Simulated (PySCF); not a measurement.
# C5H18F2S3Si4: results and run times by method

C5H18F2S3Si4 (SMILES C[SiH2]S[Si](C)(F)S[Si](C)(F)S[SiH](C)C) has 32 atoms, and is taken here as neutral and with spin multiplicity 1. An NMR calculation at the HSE06/6-31G* level (260 basis functions) finished in 3.5 min in PySCF, on 1 thread of an Intel Xeon Platinum 8488C (Sapphire Rapids). Every run below took under five minutes.

Neighbour distances include: Si–S 2.12 to 2.20 Å, Si–F 1.62 to 1.63 Å, Si–C 1.88 to 1.90 Å, Si–H 1.46 Å. NMR calculations, computed with PySCF 2.14.0 (with in-house routines). Settings: 6-31G* (260 functions); density fitting. Each one ran with 1 thread of an Intel Xeon Platinum 8488C (Sapphire Rapids).

| Method | Mean C shielding (ppm) | Mean H shielding (ppm) | HOMO–LUMO gap (eV) | Wall time | Notes |
| --- | --- | --- | --- | --- | --- |
| HSE06 | 192.2 | 31.07 | 6.56 | 3.5 min |  |
| PBE0 | 192.9 | 31.07 | 7.33 | 2.0 min | also field gradients |

No cost ratio is given, since the runs differ in settings.

Each time is the wall time of a single run on a host shared with other jobs, which makes it rough. Results belong to these settings; their convergence is not shown here.
